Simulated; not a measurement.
# The cost of calculations on Hf6NbO16

The system is a supercell of composition Hf6NbO16 with a charge of −2 per cell. A run at the HSE06 level (23 atoms, 1×1×1 shifted k mesh) finished in 28 s, on one NVIDIA H100 GPU and 2 threads of an AMD EPYC 7R13 (Zen 3), building on an earlier run. Every run below took under a minute.

Cell: 23 atoms, edges of 7.471, 6.784 and 7.336 Å, angles of 63.8°, 65.7° and 61.7°, 12.35 Å³ per atom. Single points with forces, run with an electronic-structure code. Settings: a 1×1×1 shifted k mesh; spin-polarised; total moment held. Hardware for each run: one NVIDIA H100 GPU and 2 threads of an AMD EPYC 7R13 (Zen 3).
- PBE (plane waves to 550 eV with PAW (an earlier set)): 4.9 s; gap 0.26 eV, largest force 0.024 eV/Å, net moment 1.00 μB
- r²SCAN (plane waves to 500 eV with PAW (an earlier set)): 3.8 s; gap 0.45 eV, largest force 0.842 eV/Å, net moment 1.00 μB
- HSE06 (plane waves to 420 eV with PAW (an earlier set); started from an earlier run; also populations, field gradients and analysis of states): 28 s; gap 1.55 eV, largest force 1.755 eV/Å, net moment 1.00 μB

No ratio to PBE is drawn for r²SCAN or HSE06, since the runs differ in settings.

Times are wall-clock times, each measured once on a shared host, where other jobs can slow it. Other jobs may have used the GPU too. The program was a development build of December 2026, and later builds may differ in speed. With spin, its times can include a search for a lower state. Gaps lie between the cell's highest filled and lowest empty level on the k mesh. The 1×1×1 mesh is coarse, and a denser one would cost more. The results hold for the settings shown, and need not be converged.
